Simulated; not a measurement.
The cost of calculations on Sn4H7

Sn4H7 has 11 atoms, and is taken here with a charge of −1 and with spin multiplicity 1. A run at the CCSD(T)/def2-SVPD level (184 basis functions) took 3.7 min, on 4 threads of an Arm Neoverse V1, building on an earlier run. Every run below took under five minutes.

Neighbour distances: Sn–Sn 2.86 to 2.94 Å, Sn–H 1.76 to 1.81 Å. Single points, run with an electronic-structure code. Settings: core potential.

Method        Basis                       Energy (hartree)  Correlation energy (hartree)  HOMO–LUMO gap (eV)  Wall time  Hardware                    Notes
PBE-D4        def2-TZVPD (287 functions)  −861.50414        –                             2.85                7.0 s      4 threads, Arm Neoverse V1  no search from other starts; started from an earlier run; also forces
B97M-V        def2-TZVPD (287 functions)  −861.51732        –                             3.03                24 s       4 threads, Arm Neoverse V1  no search from other starts; started from an earlier run
r²SCAN-D4     def2-TZVPD (287 functions)  −861.83620        –                             3.24                11 s       4 threads, Arm Neoverse V1  no search from other starts; started from an earlier run
HF            def2-TZVPD (287 functions)  −857.54015        –                             7.29                7.0 s      4 threads, Arm Neoverse V1  no search from other starts; started from an earlier run
B3LYP-D4      def2-TZVPD (287 functions)  −861.83975        –                             3.85                12 s       4 threads, Arm Neoverse V1  no search from other starts; started from an earlier run
HSE06-D3(BJ)  def2-SVPD (184 functions)   −861.50811        –                             –                   4.8 s      4 threads, Arm Neoverse V2
PBE0-D4       def2-TZVPD (287 functions)  −861.54415        –                             4.14                13 s       4 threads, Arm Neoverse V1  no search from other starts; started from an earlier run
MP2           def2-TZVPD (287 functions)  −858.86508        −1.32491                      –                   13 s       4 threads, Arm Neoverse V1  16 frozen orbitals; no search from other starts; started from an earlier run
RPA@PBE       def2-TZVPD (287 functions)  −859.37509        −1.91867                      –                   23 s       4 threads, Arm Neoverse V1  16 frozen orbitals; no search from other starts; started from an earlier run
CCSD(T)       def2-SVPD (184 functions)   −858.09626        −0.58502                      –                   3.7 min    4 threads, Arm Neoverse V1  16 frozen orbitals; no search from other starts; started from an earlier run

No ratio to PBE-D4/def2-TZVPD is drawn for the higher levels, since the runs differ in hardware or settings.

The CCSD(T)/def2-SVPD run was launched with:
    dft run in.yaml --threads 4 --pin off --events-out ev --progress --plain --max-ram 4787MiB

Times are wall-clock times, each measured once on a host shared with other jobs, which makes it rough. The times of the program are those of a development build of December 2026. Unless noted, its times include a search for a lower state from other starts. Results belong to these settings; their convergence is not shown here.
